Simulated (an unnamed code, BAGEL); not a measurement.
# Timings for C2H4N2: HF, CCSD(T) and more

C2H4N2 (SMILES C=NC=N) has 8 atoms, and is taken here as neutral and with spin multiplicity 1. A run at the CCSD(T)/def2-TZVP level (148 basis functions) needed 21 s in the unnamed code, on 2 threads of an Intel Xeon at 2.7 GHz. Every run below took under a minute.

Neighbour distances: C–N 1.26 to 1.41 Å, N–H 1.02 Å, C–H 1.09 to 1.10 Å. Single points, run with BAGEL 1.2.2. Settings: def2-SVPD (112 functions); density fitting with qzvpp-jkfit. Each one ran with 1 thread of an Arm Neoverse V1.
- HF: 1.4 s; energy −186.78632 hartree, HOMO–LUMO gap 13.39 eV, dipole 3.57 D
- B3LYP: 11 s; energy −187.95096 hartree, HOMO–LUMO gap 5.73 eV, dipole 3.02 D
- PBE0: 9.9 s; energy −187.72531 hartree, HOMO–LUMO gap 6.20 eV, dipole 3.03 D

No ratio to HF is drawn for B3LYP or PBE0, because of a very short run.

Another geometry was used too. Neighbour distances: C–N 1.27 to 1.41 Å, N–H 1.03 Å, C–H 1.10 to 1.11 Å. Single point, computed with the unnamed code. Settings: def2-TZVP (148 functions). CCSD(T) (4 frozen orbitals) took 21 s on 2 threads of an Intel Xeon at 2.7 GHz. Result: energy −187.75544 hartree, correlation energy −0.76578 hartree.

The CCSD(T)/def2-TZVP run was launched with `dft run input.yaml --threads 2 --pin off --max-ram 4350MiB --events-out events.jsonl --progress --plain --runs-dir runs`.

Times are wall-clock times, each measured once on a host shared with other jobs, which makes it rough. The times of the unnamed code are those of a development build of December 2026. Unless noted, its times include a search for a lower state from other starts. The results hold for the settings shown, and need not be converged.
